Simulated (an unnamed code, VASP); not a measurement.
# Ba3MgTe4 at 2 levels of theory: results, times and hardware

The system is a crystal of composition Ba3MgTe4. A relaxation of cell and atoms at the r²SCAN+rVV10 level (8 atoms, 4×4×4 k mesh) took 1.7 min in the unnamed code, on 4 threads of an Intel Xeon Platinum 8488C (Sapphire Rapids).

Starting cell: 8 atoms, space group I-42m, edges of 7.471 Å, angles of 111.5°, 111.5° and 105.6°, 39.99 Å³ per atom. Relaxation of cell and atoms, run with the unnamed code. Further output: fields on a grid. Settings: plane waves to 500 eV with PAW; a 4×4×4 k mesh; no spin polarisation. r²SCAN+rVV10 took 1.7 min on 4 threads of an Intel Xeon Platinum 8488C (Sapphire Rapids). Result: relaxed volume 41.22 Å³/atom, gap 2.23 eV.

The cell is the same as at the start above. Single point with forces, stress and fields on a grid, computed with VASP 6.6.1. Settings: plane waves to 600 eV with PAW (Ba_sv, Mg, Te); a 4×4×4 k mesh; no spin polarisation; PBEsol, with 1 MPI rank on an AMD EPYC (Zen 5). Result: gap 1.69 eV, pressure 0.3 GPa, largest force 0.057 eV/Å.

The r²SCAN+rVV10 run was launched with `dft run input.yaml --threads 4 --pin off --max-ram 4608MiB --backend cpu --events-out ev --progress --plain --runs-dir out`.

Each time is the wall time of a single run on a shared host, where other jobs can slow it. The times of the unnamed code are those of a development build of December 2026. Gaps are read on the k mesh, which can miss the band edges. Results belong to these settings; their convergence is not shown here.
